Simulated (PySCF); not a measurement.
# C5H9N3OSi: results and run times by method

C5H9N3OSi (SMILES CC(=O)c1nn(C)nc1[SiH3]) has 19 atoms, and is taken here as neutral and with spin multiplicity 1. An NMR calculation at the PBE0/pcSseg-1 level (222 basis functions) finished in 43 s in PySCF, on 1 thread of an Arm Neoverse V1. Every run below took under five minutes.

Neighbour distances include: Si–C 1.88 Å, C–O 1.21 Å, N–N 1.31 to 1.32 Å, C–N 1.33 to 1.44 Å. NMR calculations, run with PySCF 2.14.0 (with in-house routines). Settings: pcSseg-1 (222 functions); density fitting. Each run used 1 thread of an Arm Neoverse V1.
- PBE: 63 s; mean C shielding 67.5 ppm, mean H shielding 27.45 ppm, HOMO–LUMO gap 3.49 eV
- PBE0 (continuum solvent, tetrahydrofuran): 43 s; mean C shielding 69.5 ppm, mean H shielding 27.40 ppm, HOMO–LUMO gap 6.20 eV

No ratio is drawn from the two times, since the runs differ in settings.

Times are wall-clock times, each measured once on a host shared with other jobs, which makes it rough. Results belong to these settings; their convergence is not shown here.
